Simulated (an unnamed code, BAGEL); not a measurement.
What HF and r²SCAN cost for C3H3NS

C3H3NS (SMILES N#CC1CS1) has 8 atoms, and is taken here as neutral and with spin multiplicity 3, which need not be its ground state. A run at the r²SCAN-D4/def2-SVP level (89 basis functions) needed 3.3 s in the unnamed code, on 2 threads of an Intel Xeon at 2.7 GHz.

Neighbour distances: C–S 1.80 to 1.82 Å, C–N 1.14 Å, C–C 1.42 to 1.49 Å, C–H 1.08 to 1.09 Å. Single point, computed with the unnamed code. Settings: def2-SVP (89 functions); unrestricted; no search from other starts. r²SCAN-D4 took 3.3 s on 2 threads of an Intel Xeon at 2.7 GHz. Result: energy −568.48548 hartree.

Neighbour distances: C–S 1.80 to 1.82 Å, C–N 1.14 Å, C–C 1.42 to 1.49 Å, C–H 1.08 to 1.09 Å. Single point, run with BAGEL 1.2.2. Settings: 6-311++G(3df,3pd) (257 functions); restricted open-shell; density fitting with qzvpp-jkfit. HF took 46 s on 1 thread of an Intel Xeon at 2.5 GHz (Skylake/Cascade Lake). Result: energy −567.20807 hartree, dipole 4.77 D.

The r²SCAN-D4/def2-SVP run was launched with:
    dft run input.yaml --threads 2 --pin off --max-ram 4350MiB --events-out events.jsonl --progress --plain --runs-dir runs

Times are wall-clock times, each measured once on a host shared with other jobs, which makes it rough. The unnamed code was a development build of December 2026, and later builds may differ in speed. The results hold for the settings shown, and need not be converged.
